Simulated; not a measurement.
# Timings for C2H5FGeO: r²SCAN, CCSD(T) and more

C2H5FGeO (SMILES F[C]1([GeH3])CO1) has 10 atoms, and is taken here as neutral and with spin multiplicity 1. A run at the CCSD(T)/def2-SVP level (113 basis functions) took 43 s, on 2 threads of an Intel Xeon at 2.5 GHz (Skylake/Cascade Lake).

Neighbour distances include: Ge–C 1.98 Å, C–F 1.37 Å, C–O 1.39 to 1.44 Å, C–C 1.47 Å. Single points, computed with an electronic-structure code. Each one ran with 2 threads of an Intel Xeon at 2.5 GHz (Skylake/Cascade Lake).

| Method | Basis | Energy (hartree) | Correlation energy (hartree) | Wall time | Notes |
| --- | --- | --- | --- | --- | --- |
| MP2 | def2-TZVPP (242 functions) | −2329.42458 | −1.07193 | 23 s | 13 frozen orbitals |
| CCSD(T) | def2-SVP (113 functions) | −2328.70790 | −0.92567 | 43 s | 13 frozen orbitals |

No ratio is drawn from the two times, since the runs differ in settings.

Another geometry was used too. Neighbour distances include: Ge–C 1.96 Å, C–F 1.37 Å, C–O 1.38 to 1.40 Å, C–C 1.46 Å. Single point, run with an electronic-structure code. Settings: def2-SVP (113 functions); no search from other starts. r²SCAN-D4 took 5.7 s on 2 threads of an Intel Xeon at 2.5 GHz (Skylake/Cascade Lake). Result: energy −2330.63933 hartree, HOMO–LUMO gap 7.41 eV.

The CCSD(T)/def2-SVP run was launched with `dft run input.yaml --threads 2 --pin off --max-ram 5220MiB --events-out events.jsonl --progress --plain --runs-dir runs`.

Times are wall-clock times, each measured once on a host shared with other jobs, which makes it rough. The times of the program are those of a development build of December 2026. Unless noted, its times include a search for a lower state from other starts. The results hold for the settings shown, and need not be converged.
